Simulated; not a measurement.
# Timings for VCrO4: PBE and r²SCAN

The system is a crystal of composition VCrO4. A run at the r²SCAN level (6 atoms, 8×8×8 k mesh) took 56 s, on 1 thread of an Arm Neoverse V2. Every run below took under five minutes.

Cell: 6 atoms, space group P-43m, edges of 4.131 Å, angles of 90°, 11.75 Å³ per atom. Single points with forces, stress and populations, computed with an electronic-structure code. Settings: an 8×8×8 k mesh; spin-polarised. Each one ran with 1 thread of an Arm Neoverse V2.
- PBE (plane waves to 420 eV with PAW; also bands on a path, DOS, Bader charges and fields on a grid): 1.8 min; no gap, pressure 0.0 GPa, largest force 0.001 eV/Å, net moment 3.00 μB
- r²SCAN (plane waves to 500 eV with PAW): 56 s; no gap, pressure −4.3 GPa, largest force 0.417 eV/Å, net moment 3.00 μB

No ratio is drawn from the two times, since the runs differ in settings.

The r²SCAN run was launched with `dft run input.yaml --threads 1 --pin off --max-ram 2560MiB --backend cpu --events-out ev --progress --plain --runs-dir out`.

Times are wall-clock times, each measured once on a shared host, where other jobs can slow it. The times of the program are those of a development build of December 2026. With spin, its times can include a search for a lower state. Some runs may not have reached the lowest state. The results hold for the settings shown, and need not be converged.
